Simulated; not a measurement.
# AlH2SClF2: results and run times by method

AlH2SClF2 has 7 atoms, and is taken here as neutral and with spin multiplicity 1. A geometry optimisation at the BHLYP/def2-SVP level (92 basis functions) needed 25 s, on 2 threads of an Arm Neoverse V1. Every run below took under a minute.

Neighbour distances at the start: Al–Cl 2.06 Å, Al–F 1.64 to 1.67 Å, S–H 1.34 to 1.38 Å. No bond of normal length joins AlClF2 and H2S, which come within 2.13 Å. Geometry optimisation, run with an electronic-structure code. Settings: def2-SVP (92 functions). BHLYP took 25 s on 2 threads of an Arm Neoverse V1. Result: energy −1301.37561 hartree, dipole 4.97 D.

Neighbour distances at the start: Al–Cl 2.18 Å, Al–F 1.63 Å, S–H 1.34 to 1.37 Å. No bond of normal length joins AlClF2 and H2S, which come within 2.58 Å. Geometry optimisation, run with an electronic-structure code. Settings: def2-SVP (92 functions). HF took 19 s on 1 thread of an Arm Neoverse V1. Result: energy −1298.73288 hartree, dipole 5.16 D.

The BHLYP run was launched with `dft run input.yaml --threads 2 --pin off --max-ram 3072MiB --backend cpu --events-out ev --progress --plain --runs-dir out`.

Each time is the wall time of a single run on a shared host, where other jobs can slow it. The times of the program are those of a development build of December 2026. Unless noted, its times include a search for a lower state from other starts. Results belong to these settings; their convergence is not shown here.
